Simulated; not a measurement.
How long does CCSD(T) take for C2H4BF?

C2H4BF (SMILES FB1CC1) has 8 atoms, and is taken here as neutral and with spin multiplicity 1. A run at the CCSD(T)/def2-TZVPP level (180 basis functions) finished in 39 s, on 2 threads of an Arm Neoverse V1. Every run below took under a minute.

Neighbour distances: B–F 1.31 Å, C–C 1.58 Å, B–C 1.51 Å, C–H 1.09 Å. Single points, run with an electronic-structure code.

Method     Basis                       Energy (hartree)  Correlation energy (hartree)  HOMO–LUMO gap (eV)  Wall time  Hardware                    Notes
BLYP-D4    def2-TZVPP (180 functions)  −203.34413        –                             4.56                1.9 s      2 threads, Arm Neoverse V1
revPBE-D4  def2-TZVPP (180 functions)  −203.34597        –                             4.57                1.6 s      2 threads, Arm Neoverse V1
B97M-V     def2-TZVPP (180 functions)  −203.37798        –                             5.25                7.5 s      2 threads, Arm Neoverse V1
r²SCAN-D4  def2-TZVPP (180 functions)  −203.28990        –                             –                   2.8 s      2 threads, Arm Neoverse V2
HSE06-D4   def2-TZVPP (180 functions)  −203.16127        –                             6.16                2.4 s      2 threads, Arm Neoverse V1
LC-ωPBE    def2-TZVPP (180 functions)  −203.27060        –                             12.18               2.1 s      2 threads, Arm Neoverse V1
PBE0-D4    def2-TZVPP (180 functions)  −203.17225        –                             6.95                2.0 s      2 threads, Arm Neoverse V1
PBE-QIDH   def2-TZVPP (180 functions)  −203.13946        –                             –                   3.6 s      2 threads, Arm Neoverse V1  4 frozen orbitals
MP2        def2-QZVPP (348 functions)  −203.00932        −0.72792                      –                   13 s       2 threads, Arm Neoverse V1  4 frozen orbitals
RPA@PBE    def2-TZVPP (180 functions)  −203.32024        −1.08680                      –                   3.7 s      2 threads, Arm Neoverse V1  4 frozen orbitals
CCSD(T)    def2-TZVPP (180 functions)  −202.99993        −0.72768                      –                   39 s       2 threads, Arm Neoverse V1  4 frozen orbitals

On like hardware and at like settings, PBE-QIDH/def2-TZVPP took about 2.0 times as long as BLYP-D4/def2-TZVPP, RPA@PBE/def2-TZVPP about 2.0 times and CCSD(T)/def2-TZVPP about 21 times. No ratio to BLYP-D4/def2-TZVPP is drawn for r²SCAN-D4/def2-TZVPP or MP2/def2-QZVPP, since the runs differ in hardware or settings.

The CCSD(T)/def2-TZVPP run was launched with:
    dft run in.yaml --threads 2 --pin off --events-out ev --progress --plain --max-ram 4352MiB

Each time is the wall time of a single run on a host shared with other jobs, which makes it rough. The program was a development build of December 2026, and later builds may differ in speed. Unless noted, its times include a search for a lower state from other starts. The results hold for the settings shown, and need not be converged.
